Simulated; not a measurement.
# CdO at 3 levels of theory: results, times and hardware

The system is a periodic cell of composition CdO. A run at the HSE06 level (64 atoms, 1×1×1 shifted k mesh) needed 28 s, on one NVIDIA GB200 GPU and 8 threads of an Arm Neoverse V2. Every run below took under a minute.

Cell: 64 atoms, space group Fm-3m, edges of 9.381 Å, angles of 90°, 12.90 Å³ per atom. Single points with forces, populations and analysis of states, computed with an electronic-structure code. Settings: a 1×1×1 shifted k mesh; no spin polarisation; symmetry off. Each one ran with one NVIDIA GB200 GPU and 8 threads of an Arm Neoverse V2.
- PBEsol (plane waves to 420 eV with PAW; also stress): 7.7 s; gap 1.06 eV
- r²SCAN (plane waves to 500 eV with PAW): 8.4 s; gap 1.58 eV
- HSE06 (plane waves to 420 eV with PAW): 28 s; gap 2.39 eV

No ratio to PBEsol is drawn for r²SCAN or HSE06, since the runs differ in settings. From PBEsol to HSE06 the gap goes from 1.06 to 2.39 eV.

The HSE06 run was launched with `dft run in.yaml --threads 8 --pin off --max-ram 118750MiB --runs-dir r --events-out ev --progress --plain --backend cuda --devices 0, --max-vram 170GiB`.

Times are wall-clock times, each measured once on a host shared with other jobs, which makes it rough. Other jobs may have used the GPU too. The program was a development build of December 2026, and later builds may differ in speed. Gaps are read on the k mesh, which can miss the band edges. Results belong to these settings; their convergence is not shown here.
